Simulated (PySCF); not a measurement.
# How long does PBE0 take for C7H6O2?

C7H6O2 (SMILES O=C(O)C1=CC2C=CC12) has 15 atoms, and is taken here as neutral and with spin multiplicity 1. An NMR calculation at the PBE0/pcSseg-1 level (183 basis functions) finished in 18 s in PySCF, on 1 thread of an AMD EPYC 7R13 (Zen 3).

Neighbour distances: C–O 1.21 to 1.35 Å, C–C 1.33 to 1.56 Å, O–H 0.97 Å, C–H 1.07 to 1.08 Å. NMR calculations, run with PySCF 2.14.0 (with in-house routines). Settings: density fitting.
- CAM-B3LYP (STO-3G, 51 functions; continuum solvent, methanol): 7.7 s on 1 thread of an Arm Neoverse V1; mean C shielding 135.6 ppm, mean H shielding 27.51 ppm, HOMO–LUMO gap 8.70 eV
- PBE0 (pcSseg-1, 183 functions): 18 s on 1 thread of an AMD EPYC 7R13 (Zen 3); mean C shielding 58.1 ppm, mean H shielding 25.69 ppm, HOMO–LUMO gap 5.77 eV

No cost ratio is given, since the runs differ in hardware and settings.

Times are wall-clock times, each measured once on a shared host, where other jobs can slow it. Results belong to these settings; their convergence is not shown here.
